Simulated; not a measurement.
CH5Si2 at 6 levels of theory: results, times and hardware

CH5Si2 (SMILES C=[Si+][SiH3]) has 8 atoms, and is taken here with a charge of +1 and with spin multiplicity 1. A run at the CCSD(T)/def2-TZVPP level (185 basis functions) took 34 s, on 2 threads of an Arm Neoverse V1.

Neighbour distances: Si–Si 2.39 Å, Si–C 1.69 Å, Si–H 1.47 to 1.48 Å, C–H 1.09 Å. Single points, run with an electronic-structure code. Settings: def2-TZVPP (185 functions). Each run used 2 threads of an Arm Neoverse V1.

Method     Energy (hartree)  Correlation energy (hartree)  HOMO–LUMO gap (eV)  Wall time  Notes
PBE-D4     −619.39981        –                             –                   2.5 s
r²SCAN-D4  −619.66913        –                             –                   4.2 s
B3LYP-D4   −619.80672        –                             –                   2.9 s
PBE0-D4    −619.45556        –                             4.02                3.4 s
ωB97M-V    −619.67681        –                             –                   9.5 s
CCSD(T)    −618.76518        −0.44659                      –                   34 s       11 frozen orbitals

With matching settings and hardware, r²SCAN-D4 took about 1.7 times as long as PBE-D4, ωB97M-V about 3.9 times and CCSD(T) about 14 times.

The CCSD(T) run was launched with:
    dft run in.yaml --threads 2 --pin off --events-out ev --progress --plain --max-ram 4352MiB

Each time is the wall time of a single run on a shared host, where other jobs can slow it. The times of the program are those of a development build of December 2026. Unless noted, its times include a search for a lower state from other starts. The results hold for the settings shown, and need not be converged.
